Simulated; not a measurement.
# Be31Se32 at 2 levels of theory: results, times and hardware

The system is a supercell of composition Be31Se32. A run at the HSE06 level (63 atoms, 1×1×1 shifted k mesh) finished in 34 s, on one NVIDIA GB200 GPU and 8 threads of an Arm Neoverse V2.

Cell: 63 atoms, edges of 10.258 Å, angles of 90°, 17.13 Å³ per atom. Single point with forces, populations and analysis of states, computed with an electronic-structure code. Settings: plane waves to 420 eV with PAW; a 1×1×1 shifted k mesh; spin-polarised; symmetry off. HSE06 took 34 s on one NVIDIA GB200 GPU and 8 threads of an Arm Neoverse V2. Result: largest force 0.185 eV/Å.

At one k point in this cell, the results of HSE06 may be off.

Starting cell: 63 atoms, edges of 10.258 Å, angles of 90°, 17.13 Å³ per atom. Its atoms' positions may differ from those above. Relaxation of the atoms, computed with an electronic-structure code. Further output: populations. Settings: plane waves to 420 eV with PAW; a 1×1×1 shifted k mesh; spin-polarised; symmetry off. PBEsol took 4.6 s on one NVIDIA GB200 GPU and 8 threads of an Arm Neoverse V2. Result: gap 0.23 eV, net moment 2.00 μB.

The HSE06 run was launched with `dft run in.yaml --threads 8 --pin off --max-ram 118750MiB --runs-dir r --events-out ev --progress --plain --backend cuda --devices 0, --max-vram 170GiB`.

Times are wall-clock times, each measured once on a host shared with other jobs, which makes it rough. Other jobs may have used the GPU too. The times of the program are those of a development build of December 2026. With spin, its times can include a search for a lower state. Gaps lie between the cell's highest filled and lowest empty level on the k mesh. The results hold for the settings shown, and need not be converged.
